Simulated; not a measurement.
# Timings for C3H7FO3S: HF and r²SCAN

C3H7FO3S (SMILES CCOS(=O)(=O)CF) has 15 atoms, and is taken here as neutral and with spin multiplicity 1. A run at the r²SCAN-D4/def2-SVP level (151 basis functions) finished in 2.5 s, on 4 threads of an Arm Neoverse V1. Every run below took under ten seconds.

Neighbour distances include: S–O 1.42 to 1.58 Å, C–S 1.84 Å, C–F 1.36 Å, C–O 1.43 Å. Single points, run with an electronic-structure code. Each run used 4 threads of an Arm Neoverse V1.

| Method | Basis | Energy (hartree) | Wall time | Notes |
| --- | --- | --- | --- | --- |
| r²SCAN-D4 | def2-SVP (151 functions) | −841.44180 | 2.5 s | no search from other starts |
| HF | STO-3G (51 functions) | −828.60151 | 0.24 s |  |

No ratio is drawn from the two times, since the runs differ in settings.

The r²SCAN-D4/def2-SVP run was launched with `dft run input.yaml --threads 4 --pin off --max-ram 7830MiB --events-out events.jsonl --progress --plain --runs-dir runs`.

Each time is the wall time of a single run on a shared host, where other jobs can slow it. The program was a development build of December 2026, and later builds may differ in speed. Unless noted, its times include a search for a lower state from other starts. Results belong to these settings; their convergence is not shown here.
